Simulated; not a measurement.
The cost of calculations on C2H4ClFSi

C2H4ClFSi (SMILES F[SiH2]C=CCl) has 9 atoms, and is taken here as neutral and with spin multiplicity 1. A run at the r²SCAN-D4/def2-SVP level (98 basis functions) finished in 1.5 s, on 2 threads of an Arm Neoverse V2. Every run below took under ten seconds.

Neighbour distances include: C–Cl 1.72 Å, Si–F 1.61 Å, Si–C 1.88 Å, C–C 1.32 Å. Single points, computed with an electronic-structure code. Each run used 2 threads of an Arm Neoverse V2.

Method     Basis                    Energy (hartree)  Wall time  Notes
r²SCAN-D4  def2-SVP (98 functions)  −927.66683        1.5 s      no search from other starts
HF         STO-3G (37 functions)    −915.34041        0.12 s

No cost ratio is given, since the runs differ in settings.

The r²SCAN-D4/def2-SVP run was launched with:
    dft run input.yaml --threads 2 --pin off --max-ram 4350MiB --events-out events.jsonl --progress --plain --runs-dir runs

Times are wall-clock times, each measured once on a host shared with other jobs, which makes it rough. The program was a development build of December 2026, and later builds may differ in speed. Unless noted, its times include a search for a lower state from other starts. Results belong to these settings; their convergence is not shown here.
